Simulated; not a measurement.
# Timings for GdRu3B2: PBE, PBE0 and more

The system is a crystal of composition GdRu3B2. A run at the PBE0 level (6 atoms, 4×4×6 k mesh) finished in 2.8 min, on 8 threads of an Arm Neoverse V1, building on an earlier run. Every run below took under five minutes.

Starting cell: 6 atoms, space group P6/mmm, edges of 5.532, 5.532 and 3.013 Å, angles of 90°, 90° and 120°, 13.31 Å³ per atom. Relaxations at fixed volume, run with an electronic-structure code. Further output: populations. Settings: a 6×6×10 k mesh.

| Method | Basis | Gap (eV) | Net moment (μB) | Wall time | Hardware | Notes |
| --- | --- | --- | --- | --- | --- | --- |
| PBE+SOC | fully relativistic PAW, 420 eV | none | – | 3.2 min | 4 threads, Arm Neoverse V2 | noncollinear spin |
| r²SCAN | PAW, 500 eV | none | 6.24 | 70 s | 4 threads, Arm Neoverse V1 | spin-polarised |

No cost ratio is given, since the runs differ in hardware and settings.

Another cell: 6 atoms, space group P6/mmm, edges of 5.497, 5.497 and 3.020 Å, angles of 90°, 90° and 120°, 13.17 Å³ per atom. Single points with forces, stress and populations, run with an electronic-structure code. Settings: plane waves to 420 eV with PAW; a 4×4×6 k mesh; spin-polarised. Hardware for each run: 8 threads of an Arm Neoverse V1.

| Method | Gap (eV) | Pressure (GPa) | Net moment (μB) | Wall time | Notes |
| --- | --- | --- | --- | --- | --- |
| PBE | none | 2.5 | 6.69 | 3.0 s | also fields on a grid |
| PBE0 | none | −2.7 | 6.46 | 2.8 min | started from an earlier run; also DOS |

No ratio is drawn from the two times, since the runs differ in settings.

The PBE0 run was launched with `dft run input.yaml --threads 8 --pin off --max-ram 12288MiB --backend cpu --events-out ev --progress --plain --runs-dir out`.

Times are wall-clock times, each measured once on a host shared with other jobs, which makes it rough. The program was a development build of December 2026, and later builds may differ in speed. With spin, its times can include a search for a lower state. The results hold for the settings shown, and need not be converged.
